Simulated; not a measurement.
# How long does CCSD(T) take for C2H6FNSi?

C2H6FNSi (SMILES C[SiH2]N=CF) has 11 atoms, and is taken here as neutral and with spin multiplicity 1. A run at the CCSD(T)/def2-TZVPP level (250 basis functions) needed 83 s, on 4 threads of an Intel Xeon Platinum 8488C (Sapphire Rapids). Every run below took under five minutes.

Neighbour distances include: Si–N 1.74 Å, Si–C 1.86 Å, C–F 1.34 Å, C–N 1.23 Å. Single points, computed with an electronic-structure code. Each run used 4 threads of an Intel Xeon Platinum 8488C (Sapphire Rapids).

| Method | Basis | Energy (hartree) | Correlation energy (hartree) | HOMO–LUMO gap (eV) | Dipole (D) | Wall time | Notes |
| --- | --- | --- | --- | --- | --- | --- | --- |
| LDA | def2-TZVPP (250 functions) | −521.04201 | – | 4.91 | – | 0.90 s |  |
| BLYP-D4 | def2-TZVPP (250 functions) | −523.98515 | – | 5.05 | – | 1.3 s |  |
| B97M-V | def2-TZVPP (250 functions) | −523.91752 | – | 5.79 | – | 4.0 s |  |
| r²SCAN-D4 | def2-TZVPP (250 functions) | −523.88968 | – | 5.57 | 1.91 | 3.0 s | also forces |
| HSE06-D4 | def2-TZVPP (250 functions) | −523.64154 | – | 6.78 | – | 2.8 s |  |
| LC-ωPBE | def2-TZVPP (250 functions) | −523.80099 | – | 12.78 | – | 2.4 s |  |
| PBE0-D4 | def2-TZVPP (250 functions) | −523.66012 | – | 7.57 | – | 2.9 s |  |
| B2PLYP | def2-TZVPP (250 functions) | −523.74558 | – | – | – | 6.5 s | 9 frozen orbitals |
| MP2 | def2-QZVPP (478 functions) | −523.17176 | −0.97268 | – | – | 25 s | 9 frozen orbitals |
| RPA@PBE | def2-TZVPP (250 functions) | −523.59045 | −1.47457 | – | – | 3.3 s | 9 frozen orbitals |
| CCSD(T) | def2-TZVPP (250 functions) | −523.15726 | −0.97797 | – | – | 83 s | 9 frozen orbitals |

At the same numerical settings on the same kind of machine, B2PLYP/def2-TZVPP took about 5.0 times as long as BLYP-D4/def2-TZVPP, RPA@PBE/def2-TZVPP about 2.5 times and CCSD(T)/def2-TZVPP about 63 times. No ratio to BLYP-D4/def2-TZVPP is drawn for r²SCAN-D4/def2-TZVPP or MP2/def2-QZVPP, since the runs differ in settings.

The CCSD(T)/def2-TZVPP run was launched with `dft run in.yaml --threads 4 --pin off --events-out ev --progress --plain --max-ram 10444MiB`.

Times are wall-clock times, each measured once on a shared host, where other jobs can slow it. The program was a development build of December 2026, and later builds may differ in speed. Unless noted, its times include a search for a lower state from other starts. Results belong to these settings; their convergence is not shown here.
